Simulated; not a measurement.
# What LDA and CCSD(T) cost for AlBGeH4F2

AlBGeH4F2 (SMILES [BH2][Ge]([F])([F])[AlH2]) has 9 atoms, and is taken here as neutral and with spin multiplicity 1. A run at the CCSD(T)/def2-TZVPP level (239 basis functions) finished in 3.7 min, on 4 threads of an Arm Neoverse V1. Every run below took under five minutes.

Neighbour distances include: Al–Ge 2.52 Å, Ge–F 1.75 Å, B–Ge 2.07 Å, Al–H 1.58 to 1.59 Å. Single points, run with an electronic-structure code. Hardware for each run: 4 threads of an Arm Neoverse V1.

| Method | Basis | Energy (hartree) | Correlation energy (hartree) | HOMO–LUMO gap (eV) | Dipole (D) | Wall time | Notes |
| --- | --- | --- | --- | --- | --- | --- | --- |
| LDA | def2-TZVPP (239 functions) | −2540.70452 | – | 2.22 | – | 1.4 s |  |
| BLYP-D4 | def2-TZVPP (239 functions) | −2546.55249 | – | 2.44 | – | 2.6 s |  |
| B97M-V | def2-TZVPP (239 functions) | −2546.00548 | – | 2.96 | – | 12 s |  |
| r²SCAN-D4 | def2-TZVPP (239 functions) | −2546.37141 | – | 2.97 | 3.14 | 5.5 s | also forces |
| HSE06-D4 | def2-TZVPP (239 functions) | −2545.88897 | – | 3.74 | – | 4.0 s |  |
| PBE0-D4 | def2-TZVPP (239 functions) | −2545.90505 | – | 4.51 | – | 3.7 s |  |
| r²SCANh-D4 | def2-TZVPP (239 functions) | −2546.34982 | – | 3.73 | – | 6.5 s |  |
| PBE-QIDH | def2-TZVPP (239 functions) | −2545.45747 | – | – | – | 6.5 s | 17 frozen orbitals |
| MP2 | def2-QZVPP (450 functions) | −2544.62936 | −1.24434 | – | – | 26 s | 17 frozen orbitals |
| RPA@PBE | def2-TZVPP (239 functions) | −2544.72529 | −1.48479 | – | – | 6.5 s | 17 frozen orbitals |
| CCSD(T) | def2-TZVPP (239 functions) | −2544.30623 | −0.98116 | – | – | 3.7 min | 17 frozen orbitals |

At the same numerical settings on the same kind of machine, PBE-QIDH/def2-TZVPP took about 4.5 times as long as LDA/def2-TZVPP, RPA@PBE/def2-TZVPP about 4.5 times and CCSD(T)/def2-TZVPP about 150 times. No ratio to LDA/def2-TZVPP is drawn for r²SCAN-D4/def2-TZVPP or MP2/def2-QZVPP, since the runs differ in settings.

Each time is the wall time of a single run on a host shared with other jobs, which makes it rough. The times of the program are those of a development build of December 2026. Unless noted, its times include a search for a lower state from other starts. Results belong to these settings; their convergence is not shown here.
